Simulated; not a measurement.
# The cost of calculations on C3H8BN

C3H8BN has 13 atoms, and is taken here as neutral and with spin multiplicity 3, which need not be its ground state. A run at the B97/6-31G level (61 basis functions) finished in 5.5 s, on 4 threads of an Intel Xeon Platinum 8488C (Sapphire Rapids). Every run below took under ten seconds.

Neighbour distances include: C–N 1.45 to 1.47 Å, B–N 1.59 Å, C–C 1.50 Å, B–C 1.52 to 1.58 Å. Single points, run with an electronic-structure code. Settings: unrestricted. Each one ran with 4 threads of an Intel Xeon Platinum 8488C (Sapphire Rapids).

| Method | Basis | Energy (hartree) | Wall time |
| --- | --- | --- | --- |
| B97 | 6-31G (61 functions) | −198.29905 | 5.5 s |
| r²SCAN0 | STO-3G (33 functions) | −195.82955 | 1.0 s |

No ratio is drawn from the two times, since the runs differ in settings.

The B97/6-31G run was launched with `dft run in.yaml --threads 4 --pin off --events-out ev --progress --plain --max-ram 10444MiB`.

Each time is the wall time of a single run on a shared host, where other jobs can slow it. The program was a development build of December 2026, and later builds may differ in speed. Unless noted, its times include a search for a lower state from other starts. Results belong to these settings; their convergence is not shown here.
